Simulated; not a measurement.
# The cost of calculations on CH5CdN

CH5CdN has 8 atoms, and is taken here with a charge of +1 and with spin multiplicity 2. A run at the PBE0-D4/def2-TZVP level (132 basis functions) finished in 3.9 s, on 4 threads of an Intel Xeon at 2.5 GHz, building on an earlier run.

Neighbour distances: Cd–N 2.04 Å, Cd–C 2.11 Å, N–H 1.02 Å, C–H 1.10 Å. Single points, computed with an electronic-structure code. Settings: def2-TZVP (132 functions); unrestricted; no search from other starts; core potential; started from an earlier run. Each run used 4 threads of an Intel Xeon at 2.5 GHz.

| Method | Energy (hartree) | Wall time |
| --- | --- | --- |
| PBE-D4 | −263.22444 | 2.8 s |
| r²SCAN-D4 | −263.34602 | 5.5 s |
| PBE0-D4 | −263.22071 | 3.9 s |

No ratio to PBE-D4 is drawn for r²SCAN-D4 or PBE0-D4, because of a start from an earlier run.

The PBE0-D4 run was launched with `dft run in.yaml --threads 4 --pin off --events-out ev --progress --plain --max-ram 3916MiB`.

Times are wall-clock times, each measured once on a host shared with other jobs, which makes it rough. The times of the program are those of a development build of December 2026. Results belong to these settings; their convergence is not shown here.
